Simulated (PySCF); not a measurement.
# How long does B3LYP take for C7H11Cl?

C7H11Cl (SMILES ClC1CCC=CCC1) has 19 atoms, and is taken here as neutral and with spin multiplicity 1. A run at the B3LYP/def2-SVPD level (255 basis functions) needed 52 s in PySCF, on 1 thread of an Intel Xeon at 2.5 GHz.

Neighbour distances: C–Cl 1.81 Å, C–C 1.34 to 1.53 Å, C–H 1.10 to 1.11 Å. NMR calculation with field gradients, computed with PySCF 2.14.0 (with in-house routines). Settings: pcSseg-1 (198 functions); density fitting; continuum solvent, chloroform. WP04 took 74 s on 1 thread of an Intel Xeon at 2.5 GHz. Result: mean C shielding 101.6 ppm, mean H shielding 28.82 ppm, HOMO–LUMO gap 6.35 eV.

The geometry is the same as above. Single point, run with PySCF 2.14.0 (with in-house routines). Settings: def2-SVPD (255 functions); density fitting; continuum solvent, chloroform. B3LYP took 52 s on 1 thread of an Intel Xeon at 2.5 GHz. Result: energy −733.25842 hartree, HOMO–LUMO gap 6.81 eV, dipole 2.72 D.

Each time is the wall time of a single run on a host shared with other jobs, which makes it rough. Results belong to these settings; their convergence is not shown here.
